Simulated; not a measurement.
# How long does CCSD(T) take for LiGeNH4?

LiGeNH4 has 7 atoms, and is taken here as neutral and with spin multiplicity 1. A run at the CCSD(T)/def2-TZVPP level (154 basis functions) finished in 31 s, on 2 threads of an Arm Neoverse V1.

Neighbour distances include: Ge–N 1.79 Å, Li–Ge 2.55 Å, Li–N 1.77 Å, Ge–H 1.71 Å. No bond of normal length joins LiGeNH2 and H2, which come within 2.03 Å. Single points, computed with an electronic-structure code. Settings: def2-TZVPP (154 functions). Each one ran with 2 threads of an Arm Neoverse V1.

| Method | Energy (hartree) | Correlation energy (hartree) | HOMO–LUMO gap (eV) | Wall time | Notes |
| --- | --- | --- | --- | --- | --- |
| PBE-D4 | −2141.29781 | – | – | 1.7 s |  |
| r²SCAN-D4 | −2141.65495 | – | – | 3.4 s |  |
| B3LYP-D4 | −2141.77397 | – | – | 2.3 s |  |
| PBE0-D4 | −2141.35201 | – | 4.91 | 2.1 s |  |
| ωB97M-V | −2141.54640 | – | – | 8.5 s |  |
| CCSD(T) | −2140.17924 | −0.57821 | – | 31 s | 10 frozen orbitals |

With matching settings and hardware, r²SCAN-D4 took about 2.0 times as long as PBE-D4, ωB97M-V about 5.0 times and CCSD(T) about 18 times.

The CCSD(T) run was launched with `dft run in.yaml --threads 2 --pin off --events-out ev --progress --plain --max-ram 4352MiB`.

Times are wall-clock times, each measured once on a shared host, where other jobs can slow it. The times of the program are those of a development build of December 2026. Unless noted, its times include a search for a lower state from other starts. Results belong to these settings; their convergence is not shown here.
